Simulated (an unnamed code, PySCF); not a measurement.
How long does PBE0 take for C6H8P2?

C6H8P2 (SMILES C=Cc1ccp(P)c1) has 16 atoms, and is taken here as neutral and with spin multiplicity 1. An NMR calculation at the PBE0/pcSseg-1 level (190 basis functions) needed 58 s in PySCF, on 1 thread of an Arm Neoverse N1.

Neighbour distances include: P–P 2.18 Å, C–P 1.79 to 1.80 Å, C–C 1.33 to 1.45 Å, P–H 1.40 Å. Single points, computed with the unnamed code. Hardware for each run: 4 threads of an Arm Neoverse V2.

Method     Basis                     Energy (hartree)  Notes
r²SCAN-D4  def2-SVP (160 functions)  −915.53412        no search from other starts
HF         STO-3G (56 functions)     −902.84021

Neighbour distances include: P–P 2.18 Å, C–P 1.79 to 1.80 Å, C–C 1.33 to 1.45 Å, P–H 1.40 Å. NMR calculation with field gradients and a triplet excitation, run with PySCF 2.14.0 (with in-house routines). Settings: pcSseg-1 (190 functions); density fitting. PBE0 took 58 s on 1 thread of an Arm Neoverse N1. Result: mean C shielding 43.1 ppm, mean H shielding 25.93 ppm, HOMO–LUMO gap 4.85 eV.

The r²SCAN-D4/def2-SVP run was launched with:
    dft run input.yaml --threads 4 --pin off --max-ram 7830MiB --events-out events.jsonl --progress --plain --runs-dir runs

Each time is the wall time of a single run on a shared host, where other jobs can slow it. The unnamed code was a development build of December 2026. Results belong to these settings; their convergence is not shown here.
